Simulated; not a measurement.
# How long does CCSD(T) take for Li2Te?

Li2Te has 3 atoms, and is taken here as neutral and with spin multiplicity 5, which need not be its ground state. A run at the CCSD(T)/def2-TZVPP level (88 basis functions) needed 2.9 s, on 4 threads of an Arm Neoverse V2, building on an earlier run. Every run below took under ten seconds.

No bond of normal length joins Li, Li and Te, which come within 3.52 Å. Single points, run with an electronic-structure code. Settings: unrestricted; no search from other starts; core potential; started from an earlier run. Each run used 4 threads of an Arm Neoverse V2.

| Method | Basis | Energy (hartree) | Correlation energy (hartree) | Wall time | Notes |
| --- | --- | --- | --- | --- | --- |
| PBE-D4 | def2-TZVP (78 functions) | −282.90785 | – | 0.75 s |  |
| r²SCAN-D4 | def2-TZVP (78 functions) | −283.05311 | – | 1.8 s |  |
| HF | def2-TZVP (78 functions) | −281.86614 | – | 0.40 s |  |
| BHLYP-D4 | def2-TZVP (78 functions) | −282.91168 | – | 1.4 s |  |
| HSE06-D4 | def2-TZVP (78 functions) | −282.93374 | – | 0.85 s |  |
| r²SCAN0-D4 | def2-TZVP (78 functions) | −283.02864 | – | 3.0 s |  |
| MP2 | def2-TZVP (78 functions) | −282.34264 | −0.47649 | 0.40 s | 4 frozen orbitals |
| RPA@PBE | def2-TZVP (78 functions) | −282.54648 | −0.69741 | 1.2 s | 4 frozen orbitals |
| CCSD(T) | def2-TZVPP (88 functions) | −282.34518 | −0.47864 | 2.9 s | 4 frozen orbitals |

No ratio to PBE-D4/def2-TZVP is drawn for the higher levels, because of different settings or a start from an earlier run.

The CCSD(T)/def2-TZVPP run was launched with `dft run in.yaml --threads 4 --pin off --events-out ev --progress --plain --max-ram 3916MiB`.

Times are wall-clock times, each measured once on a shared host, where other jobs can slow it. The program was a development build of December 2026, and later builds may differ in speed. The results hold for the settings shown, and need not be converged.
